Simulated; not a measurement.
# The cost of calculations on C2H7B2

C2H7B2 has 11 atoms, and is taken here with a charge of +1 and with spin multiplicity 1. A run at the r²SCAN-D4/def2-SVP level (91 basis functions) finished in 1.5 s, on 2 threads of an Arm Neoverse V1. Every run below took under ten seconds.

Neighbour distances include: C–C 1.60 Å, B–C 1.47 to 1.81 Å, B–B 1.58 Å, C–H 1.08 to 1.10 Å. Single points, run with an electronic-structure code. Hardware for each run: 2 threads of an Arm Neoverse V1.
- r²SCAN-D4 (def2-SVP, 91 functions; no search from other starts): 1.5 s; energy −129.55981 hartree
- HF (STO-3G, 27 functions): 0.10 s; energy −127.32037 hartree

No cost ratio is given, since the runs differ in settings.

The r²SCAN-D4/def2-SVP run was launched with `dft run input.yaml --threads 2 --pin off --max-ram 4350MiB --events-out events.jsonl --progress --plain --runs-dir runs`.

Each time is the wall time of a single run on a shared host, where other jobs can slow it. The times of the program are those of a development build of December 2026. Unless noted, its times include a search for a lower state from other starts. Results belong to these settings; their convergence is not shown here.
